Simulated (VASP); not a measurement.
What PBEsol and r²SCAN cost for LaW2

The system is a crystal of composition LaW2. A run at the r²SCAN level (6 atoms, 7×7×7 k mesh) finished in 14 min in VASP, with 1 MPI rank on an AMD EPYC (Zen 5).

Starting cell: 6 atoms, space group Fd-3m, edges of 5.799 Å, angles of 60°, 22.98 Å³ per atom. Relaxation of cell and atoms, computed with VASP 6.6.1. Further output: populations. Settings: plane waves to 500 eV with PAW (La, W_sv); a 6×6×6 k mesh; noncollinear spin. PBEsol+SOC took 12 min with 4 MPI ranks on an AMD EPYC 9R14 (Zen 4). Result: relaxed volume 20.53 Å³/atom.

Another cell: 6 atoms, space group Fd-3m, edges of 5.642 Å, angles of 60°, 21.17 Å³ per atom. Single point with fields on a grid, computed with VASP 6.6.1. Settings: plane waves to 550 eV with PAW (La, W_sv); a 7×7×7 k mesh; no spin polarisation. r²SCAN took 14 min with 1 MPI rank on an AMD EPYC (Zen 5). Result: no gap, pressure −0.2 GPa.

The time of r²SCAN includes a first step with PBE, which took 3.1 min.

Each step of the r²SCAN run was launched with:
    mpirun -np 1 vasp_std > vasp.out

Each time is the wall time of a single run on a shared host, where other jobs can slow it. The results hold for the settings shown, and need not be converged.
